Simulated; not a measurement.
# Timings for Si3NH9: HF and r²SCAN

Si3NH9 has 13 atoms, and is taken here as neutral and with spin multiplicity 1. A run at the r²SCAN-D4/def2-SVP level (113 basis functions) finished in 2.1 s, on 2 threads of an Intel Xeon Platinum 8259CL (Cascade Lake). Every run below took under ten seconds.

Neighbour distances: Si–Si 2.27 Å, Si–N 1.76 Å, Si–H 1.46 to 1.50 Å, N–H 1.01 Å. No bond of normal length joins SiNH5 and Si2H4, which come within 2.40 Å. Single points, computed with an electronic-structure code. Each one ran with 2 threads of an Intel Xeon Platinum 8259CL (Cascade Lake).
- r²SCAN-D4 (def2-SVP, 113 functions; no search from other starts): 2.1 s; energy −928.16100 hartree
- HF (STO-3G, 41 functions): 0.28 s; energy −915.73076 hartree

No cost ratio is given, since the runs differ in settings.

The r²SCAN-D4/def2-SVP run was launched with `dft run input.yaml --threads 2 --pin off --max-ram 4350MiB --events-out events.jsonl --progress --plain --runs-dir runs`.

Each time is the wall time of a single run on a shared host, where other jobs can slow it. The times of the program are those of a development build of December 2026. Unless noted, its times include a search for a lower state from other starts. The results hold for the settings shown, and need not be converged.
